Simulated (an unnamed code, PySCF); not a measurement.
# The cost of calculations on C2H6O2Si

C2H6O2Si has 11 atoms, and is taken here as neutral and with spin multiplicity 1. A run at the CCSD(T)/def2-TZVPP level (250 basis functions) finished in 1.8 min in the unnamed code, on 4 threads of an Arm Neoverse V2.

Neighbour distances include: Si–O 1.63 to 1.66 Å, Si–C 1.87 to 2.27 Å, C–O 1.45 Å, C–C 1.54 Å. Single points, run with the unnamed code. Hardware for each run: 4 threads of an Arm Neoverse V2.

| Method | Basis | Energy (hartree) | Correlation energy (hartree) | HOMO–LUMO gap (eV) | Dipole (D) | Wall time | Notes |
| --- | --- | --- | --- | --- | --- | --- | --- |
| PBE-D4 | def2-TZVPP (250 functions) | −519.53191 | – | 6.42 | 2.15 | 2.1 s | also forces |
| r²SCAN-D4 | def2-TZVPP (250 functions) | −519.79857 | – | 7.23 | 2.21 | 3.9 s | also forces |
| B3LYP-D4 | def2-TZVPP (250 functions) | −519.98040 | – | 8.20 | 2.24 | 3.7 s | also forces |
| PBE0-D4 | def2-TZVPP (250 functions) | −519.57202 | – | 8.79 | – | 2.2 s |  |
| ωB97X-V | def2-TZVPP (250 functions) | −519.82701 | – | 13.13 | – | 6.0 s |  |
| B2PLYP | def2-TZVPP (250 functions) | −519.65516 | – | – | – | 4.3 s | 9 frozen orbitals |
| MP2 | def2-QZVPP (478 functions) | −519.09315 | −1.00028 | – | – | 16 s | 9 frozen orbitals |
| CCSD(T) | def2-TZVPP (250 functions) | −519.07137 | −0.99889 | – | – | 1.8 min | 9 frozen orbitals |

At the same numerical settings on the same kind of machine, r²SCAN-D4/def2-TZVPP took about 1.9 times as long as PBE-D4/def2-TZVPP, and B3LYP-D4/def2-TZVPP about 1.8 times. No ratio to PBE-D4/def2-TZVPP is drawn for the other higher levels, since the runs differ in settings.

Another geometry was used too. Neighbour distances include: Si–O 1.65 to 1.69 Å, Si–C 1.88 to 2.29 Å, C–O 1.44 Å, C–C 1.54 Å. NMR calculations, run with PySCF 2.14.0 (with in-house routines). Settings: pcSseg-2 (271 functions); density fitting. Each one ran with 1 thread of an Arm Neoverse N1.

| Method | Mean C shielding (ppm) | Mean H shielding (ppm) | HOMO–LUMO gap (eV) |
| --- | --- | --- | --- |
| PBE | 131.4 | 27.71 | 6.08 |
| B3LYP | 132.4 | 28.07 | 7.80 |

The CCSD(T)/def2-TZVPP run was launched with `dft run in.yaml --threads 4 --pin off --events-out ev --progress --plain --max-ram 10444MiB`.

Each time is the wall time of a single run on a shared host, where other jobs can slow it. The unnamed code was a development build of December 2026, and later builds may differ in speed. Unless noted, its times include a search for a lower state from other starts. Results belong to these settings; their convergence is not shown here.
